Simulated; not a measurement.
# How long does PBE0 take for C4H9CuS?

C4H9CuS has 15 atoms, and is taken here with a charge of −1 and with spin multiplicity 2. A run at the PBE0-D4/def2-TZVPD level (323 basis functions) took 2.3 min, on 4 threads of an Arm Neoverse V2. Every run below took under five minutes.

Neighbour distances include: Cu–S 2.22 Å, Cu–C 1.88 Å, C–S 1.82 Å, C–C 1.35 Å. Single points, computed with an electronic-structure code. Settings: def2-TZVPD (323 functions); unrestricted; no search from other starts. Each one ran with 4 threads of an Arm Neoverse V2.

| Method | Energy (hartree) | Wall time | Notes |
| --- | --- | --- | --- |
| PBE-D4 | −2195.98326 | 70 s | started from an earlier run |
| r²SCAN-D4 | −2196.46236 | 1.7 min | started from an earlier run |
| PBE0-D4 | −2196.01970 | 2.3 min |  |

No ratio to PBE-D4 is drawn for r²SCAN-D4 or PBE0-D4, because of different settings or a start from an earlier run. The highest filled level lies above zero in at least one run, where the extra charge is then held only by the finite basis.

The PBE0-D4 run was launched with `dft run in.yaml --threads 4 --pin off --events-out ev --progress --plain --max-ram 4787MiB`.

Times are wall-clock times, each measured once on a host shared with other jobs, which makes it rough. The program was a development build of December 2026, and later builds may differ in speed. Results belong to these settings; their convergence is not shown here.
